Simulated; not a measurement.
# The cost of calculations on C8H18F2Sn

C8H18F2Sn has 29 atoms, and is taken here with a charge of −1 and with spin multiplicity 2. A run at the PBE0-DH/def2-mTZVPP level (326 basis functions) took 10 s, on one NVIDIA H100 GPU and 11 threads of an AMD EPYC 7R13 (Zen 3). Every run below took under a minute.

Neighbour distances: Sn–F 1.94 Å, Sn–C 2.16 Å, C–C 1.52 Å, C–H 1.09 to 1.10 Å. Single points with forces, computed with an electronic-structure code. Settings: unrestricted; core potential. Each run used one NVIDIA H100 GPU and 11 threads of an AMD EPYC 7R13 (Zen 3).

| Method | Basis | Energy (hartree) | Wall time | Notes |
| --- | --- | --- | --- | --- |
| r²SCAN0-D3(BJ) | def2-SVPD (382 functions) | −729.09719 | 17 s |  |
| PBE0-DH | def2-mTZVPP (326 functions) | −729.21369 | 10 s | 14 frozen orbitals |

No cost ratio is given, since the runs differ in settings.

The PBE0-DH/def2-mTZVPP run was launched with `dft run in.yaml --threads 11 --pin off --events-out ev --progress --plain --max-ram 174080MiB --backend cuda --devices 0, --max-vram 75GiB`.

Times are wall-clock times, each measured once on a host shared with other jobs, which makes it rough. The times of the program are those of a development build of December 2026. Unless noted, its times include a search for a lower state from other starts. The results hold for the settings shown, and need not be converged.
